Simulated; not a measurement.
C2H10AsGa at 2 levels of theory: results, times and hardware

C2H10AsGa (SMILES [CH3][GaH2-][AsH2+]C) has 14 atoms, and is taken here as neutral and with spin multiplicity 1. A run at the r²SCAN-D4/def2-SVP level (142 basis functions) finished in 3.6 s, on 2 threads of an Arm Neoverse V1.

Neighbour distances include: Ga–As 2.76 Å, C–As 1.96 Å, Ga–C 2.02 Å, As–H 1.49 to 1.50 Å. Single points, computed with an electronic-structure code. Hardware for each run: 2 threads of an Arm Neoverse V1.

Method     Basis                     Energy (hartree)  HOMO–LUMO gap (eV)  Wall time  Notes
r²SCAN-D4  def2-SVP (142 functions)  −4242.28451       5.35                3.6 s      no search from other starts
HF         STO-3G (56 functions)     −4190.79124       –                   0.48 s

No cost ratio is given, since the runs differ in settings.

The r²SCAN-D4/def2-SVP run was launched with:
    dft run input.yaml --threads 2 --pin off --max-ram 6090MiB --events-out events.jsonl --progress --plain --runs-dir runs

Times are wall-clock times, each measured once on a shared host, where other jobs can slow it. The program was a development build of December 2026, and later builds may differ in speed. Unless noted, its times include a search for a lower state from other starts. Results belong to these settings; their convergence is not shown here.
